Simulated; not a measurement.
# TiPb at 2 levels of theory: results, times and hardware

The system is a crystal of composition TiPb. A relaxation of cell and atoms at the r²SCAN level (8 atoms, 10×6×8 k mesh) needed 5.6 min, on 2 threads of a virtual AMD Turin (Zen 5).

Starting cell: 8 atoms, space group Cmmm, edges of 4.080, 8.168 and 5.099 Å, angles of 90°, 21.24 Å³ per atom. Relaxation of cell and atoms, computed with an electronic-structure code. Settings: plane waves to 500 eV with PAW; a 10×6×8 k mesh; no spin polarisation. r²SCAN took 5.6 min on 2 threads of a virtual AMD Turin (Zen 5). Result: relaxed volume 21.28 Å³/atom, no gap.

Starting cell: 8 atoms, space group Cmmm, edges of 4.129, 8.229 and 5.093 Å, angles of 90°, 21.63 Å³ per atom. Relaxation of cell and atoms, run with an electronic-structure code. Settings: plane waves to 420 eV with PAW; a 10×6×8 k mesh; no spin polarisation. PBE took 7.8 min on 2 threads of an Intel Xeon at 2.5 GHz (Skylake/Cascade Lake). Result: relaxed volume 21.71 Å³/atom, no gap.

The r²SCAN run was launched with `dft run input.yaml --threads 2 --pin off --max-ram 5120MiB --backend cpu --events-out ev --progress --plain --runs-dir out`.

Times are wall-clock times, each measured once on a shared host, where other jobs can slow it. The program was a development build of December 2026, and later builds may differ in speed. The results hold for the settings shown, and need not be converged.
